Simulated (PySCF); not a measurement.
C4H9NSi2 at 2 levels of theory: results, times and hardware

C4H9NSi2 (SMILES [SiH3][SiH2]n1cccc1) has 16 atoms, and is taken here as neutral and with spin multiplicity 1. A TDDFT calculation at the PBE0/def2-SVPD level (220 basis functions) took 28 s in PySCF, on 1 thread of an Arm Neoverse V2. Every run below took under a minute.

Neighbour distances include: Si–Si 2.31 Å, Si–N 1.76 Å, C–N 1.37 Å, C–C 1.36 to 1.41 Å. TDDFT calculation with polarisability, computed with PySCF 2.14.0 (with in-house routines). Settings: def2-SVPD (220 functions); density fitting. PBE0 (6 singlets and 2 triplets) took 28 s on 1 thread of an Arm Neoverse V2. Result: lowest singlet excitation 4.78 eV, HOMO–LUMO gap 5.80 eV.

Another geometry was used too. Neighbour distances include: Si–Si 2.35 Å, Si–N 1.78 Å, C–N 1.38 Å, C–C 1.37 to 1.42 Å. TDDFT calculation with polarisability, run with PySCF 2.14.0 (with in-house routines). Settings: def2-SVPD (220 functions); density fitting; continuum solvent, cyclohexane. CAM-B3LYP (6 singlets) took 45 s on 1 thread of an Intel Xeon Platinum 8488C (Sapphire Rapids). Result: lowest singlet excitation 5.69 eV, HOMO–LUMO gap 8.38 eV.

Each time is the wall time of a single run on a shared host, where other jobs can slow it. The results hold for the settings shown, and need not be converged.
